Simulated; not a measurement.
# The cost of calculations on InSi31C31

The system is a supercell of composition InSi31C31. A run at the HSE06 level (63 atoms, 1×1×1 shifted k mesh) needed 44 s, on one NVIDIA H100 GPU and 4 threads of an AMD EPYC 7R13 (Zen 3).

Cell: 63 atoms, edges of 8.714 Å, angles of 90°, 10.50 Å³ per atom. Single point with forces, populations, fields on a grid and analysis of states, run with an electronic-structure code. Settings: plane waves to 420 eV with PAW; a 1×1×1 shifted k mesh; spin-polarised; symmetry off. HSE06 took 44 s on one NVIDIA H100 GPU and 4 threads of an AMD EPYC 7R13 (Zen 3). Result: largest force 0.149 eV/Å.

At one k point in this cell, the results of HSE06 may be off.

Starting cell: 63 atoms, edges of 8.714 Å, angles of 90°, 10.50 Å³ per atom. Its atoms' positions may differ from those above. Relaxation of the atoms, computed with an electronic-structure code. Further output: populations. Settings: plane waves to 420 eV with PAW; a 1×1×1 shifted k mesh; spin-polarised; symmetry off. PBEsol took 14 s on one NVIDIA H100 GPU and 4 threads of an AMD EPYC 7R13 (Zen 3). Result: gap 0.44 eV, net moment 1.00 μB.

The HSE06 run was launched with `dft run in.yaml --threads 4 --pin off --max-ram 61750MiB --runs-dir r --events-out ev --progress --plain --backend cuda --devices 0, --max-vram 37GiB`.

Each time is the wall time of a single run on a host shared with other jobs, which makes it rough. Other jobs may have used the GPU too. The times of the program are those of a development build of December 2026. With spin, its times can include a search for a lower state. Gaps lie between the cell's highest filled and lowest empty level on the k mesh. The 1×1×1 mesh is coarse, and a denser one would cost more. The results hold for the settings shown, and need not be converged.
